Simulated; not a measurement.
# What PBEsol and HSE06 cost for MgB63N64

The system is a supercell of composition MgB63N64. A run at the HSE06 level (128 atoms, 1×1×1 shifted k mesh) needed 54 s, on one NVIDIA GB200 GPU and 8 threads of an Arm Neoverse V2. Every run below took under a minute.

Cell: 128 atoms, edges of 10.199 Å, angles of 60°, 5.86 Å³ per atom. Single point with forces, populations and analysis of states, run with an electronic-structure code. Settings: plane waves to 420 eV with PAW; a 1×1×1 shifted k mesh; spin-polarised; symmetry off. HSE06 took 54 s on one NVIDIA GB200 GPU and 8 threads of an Arm Neoverse V2. Result: gap 0.35 eV, largest force 0.141 eV/Å, net moment 1.00 μB.

At one k point in this cell, the results of HSE06 may be off.

Starting cell: 128 atoms, edges of 10.199 Å, angles of 60°, 5.86 Å³ per atom. Its atoms' positions may differ from those above. Relaxation of the atoms, run with an electronic-structure code. Further output: populations. Settings: plane waves to 420 eV with PAW; a 1×1×1 shifted k mesh; spin-polarised; symmetry off. PBEsol took 9.5 s on one NVIDIA GB200 GPU and 8 threads of an Arm Neoverse V2. Result: no gap, net moment 1.00 μB.

The HSE06 run was launched with `dft run in.yaml --threads 8 --pin off --max-ram 118750MiB --runs-dir r --events-out ev --progress --plain --backend cuda --devices 0, --max-vram 170GiB`.

Times are wall-clock times, each measured once on a shared host, where other jobs can slow it. Other jobs may have used the GPU too. The program was a development build of December 2026, and later builds may differ in speed. With spin, its times can include a search for a lower state. Gaps lie between the cell's highest filled and lowest empty level on the k mesh. The 1×1×1 mesh is coarse, and a denser one would cost more. The results hold for the settings shown, and need not be converged.
